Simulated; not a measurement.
# How long does CCSD(T) take for C2H5Si?

C2H5Si has 8 atoms, and is taken here with a charge of −1 and with spin multiplicity 1. A run at the CCSD(T)/def2-TZVPPD level (207 basis functions) finished in 47 s, on 2 threads of an Arm Neoverse V1. Every run below took under a minute.

Neighbour distances: Si–C 1.76 Å, C–C 1.50 Å, Si–H 1.56 Å, C–H 1.09 to 1.10 Å. Single points, run with an electronic-structure code. Settings: def2-TZVPPD (207 functions). Each run used 2 threads of an Arm Neoverse V1.
- PBE-D4: 2.3 s; energy −368.45588 hartree
- r²SCAN-D4: 4.4 s; energy −368.63138 hartree
- B3LYP-D4: 3.3 s; energy −368.74987 hartree
- PBE0-D4: 3.0 s; energy −368.49087 hartree, HOMO–LUMO gap 4.38 eV
- ωB97M-V: 12 s; energy −368.63933 hartree
- CCSD(T) (7 frozen orbitals): 47 s; energy −368.08674 hartree, correlation energy −0.54324 hartree

At the same numerical settings on the same kind of machine, r²SCAN-D4 took about 2.0 times as long as PBE-D4, ωB97M-V about 5.1 times and CCSD(T) about 21 times.

The CCSD(T) run was launched with `dft run in.yaml --threads 2 --pin off --events-out ev --progress --plain --max-ram 4352MiB`.

Each time is the wall time of a single run on a host shared with other jobs, which makes it rough. The times of the program are those of a development build of December 2026. Unless noted, its times include a search for a lower state from other starts. The results hold for the settings shown, and need not be converged.
